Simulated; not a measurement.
How long does PBE0 take for ZnGaNH4?

ZnGaNH4 has 7 atoms, and is taken here as neutral and with spin multiplicity 3, which need not be its ground state. A run at the PBE0/def2-TZVPD level (178 basis functions) needed 13 s, on 2 threads of an Intel Xeon Platinum 8259CL (Cascade Lake). Every run below took under a minute.

Neighbour distances: Zn–Ga 2.60 Å, Ga–N 1.85 Å, Ga–H 1.58 Å, N–H 1.01 Å. Single point, run with an electronic-structure code. Settings: def2-TZVPD (178 functions); unrestricted. PBE0 took 13 s on 2 threads of an Intel Xeon Platinum 8259CL (Cascade Lake). Result: energy −3760.75797 hartree.

Another geometry was used too. Neighbour distances: Zn–Ga 2.48 Å, Ga–N 1.81 Å, Ga–H 1.55 Å, N–H 1.01 Å. Single point, run with an electronic-structure code. Settings: def2-SVP (97 functions); unrestricted; no search from other starts. r²SCAN-D4 took 3.6 s on 2 threads of an Intel Xeon Platinum 8259CL (Cascade Lake). Result: energy −3760.70244 hartree.

The PBE0/def2-TZVPD run was launched with:
    dft run input.yaml --threads 2 --pin off --max-ram 4350MiB --events-out events.jsonl --progress --plain --runs-dir runs

Times are wall-clock times, each measured once on a shared host, where other jobs can slow it. The program was a development build of December 2026, and later builds may differ in speed. Unless noted, its times include a search for a lower state from other starts. Results belong to these settings; their convergence is not shown here.
